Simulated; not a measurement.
AlGeF: results and run times by method

AlGeF has 3 atoms, and is taken here with a charge of +1 and with spin multiplicity 2. A run at the CCSDT(Q)/cc-pVDZ level (59 basis functions) took 87 s, on 1 thread of an Arm Neoverse N1. Every run below took under five minutes.

Neighbour distances: Al–Ge 2.41 Å, Al–F 1.65 Å. Single points, computed with an electronic-structure code. Settings: cc-pVDZ (59 functions). Hardware for each run: 1 thread of an Arm Neoverse N1.

Method    Energy (hartree)  Correlation energy (hartree)  Wall time  Notes
PBE       −2418.43928       –                             5.5 s      unrestricted
r²SCAN    −2418.89487       –                             19 s       unrestricted
HF        −2416.47019       –                             4.2 s      unrestricted
B3LYP     −2419.04832       –                             7.0 s      unrestricted
PBE0      −2418.50965       –                             5.5 s      unrestricted
ωB97M-V   −2418.83890       –                             23 s       unrestricted
B2PLYP    −2418.38267       –                             11 s       20 frozen orbitals; unrestricted
MP2       −2416.74928       −0.28189                      7.0 s      20 frozen orbitals; restricted open-shell
RPA@PBE   −2416.89705       −0.46324                      9.0 s      20 frozen orbitals; unrestricted
CCSD(T)   −2416.77846       −0.30827                      20 s       20 frozen orbitals; unrestricted
CCSDT(Q)  −2416.78025       −0.31005                      87 s       20 frozen orbitals; unrestricted

No ratio to PBE is drawn for the higher levels, because of different settings or searches for a lower state. CCSDT(Q) lies 1.79 millihartree below CCSD(T).

The CCSDT(Q) run was launched with:
    dft run in.yaml --threads 1 --pin off --events-out ev --progress --plain --max-ram 2393MiB

Times are wall-clock times, each measured once on a host shared with other jobs, which makes it rough. The times of the program are those of a development build of December 2026. Unless noted, its times include a search for a lower state from other starts. Results belong to these settings; their convergence is not shown here.
